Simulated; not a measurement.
# What PBEsol and r²SCAN cost for Zn7Se7

The system is a slab of composition Zn7Se7. A run at the r²SCAN level (14 atoms, 4×6×1 k mesh) needed 50 s, on 5 threads of an Intel Xeon at 2.3 GHz. Every run below took under a minute.

Cell: 14 atoms, edges of 5.633, 3.983 and 28.292 Å, angles of 90°. Single points with forces, run with an electronic-structure code. Settings: no spin polarisation. Hardware for each run: 5 threads of an Intel Xeon at 2.3 GHz.

| Method | Basis | k mesh | Gap (eV) | Largest force (eV/Å) | Wall time |
| --- | --- | --- | --- | --- | --- |
| PBEsol | PAW (an earlier set), 420 eV | 2×4×1 | 1.64 | 0.009 | 17 s |
| r²SCAN | PAW (an earlier set), 500 eV | 4×6×1 | 2.26 | 0.074 | 50 s |

No ratio is drawn from the two times, since the runs differ in settings.

The r²SCAN run was launched with `dft run input.yaml --threads 5 --pin off --max-ram 7168MiB --backend cpu --events-out ev --progress --plain --runs-dir out`.

Each time is the wall time of a single run on a shared host, where other jobs can slow it. The times of the program are those of a development build of December 2026. Gaps lie between the cell's highest filled and lowest empty level on the k mesh. The results hold for the settings shown, and need not be converged.
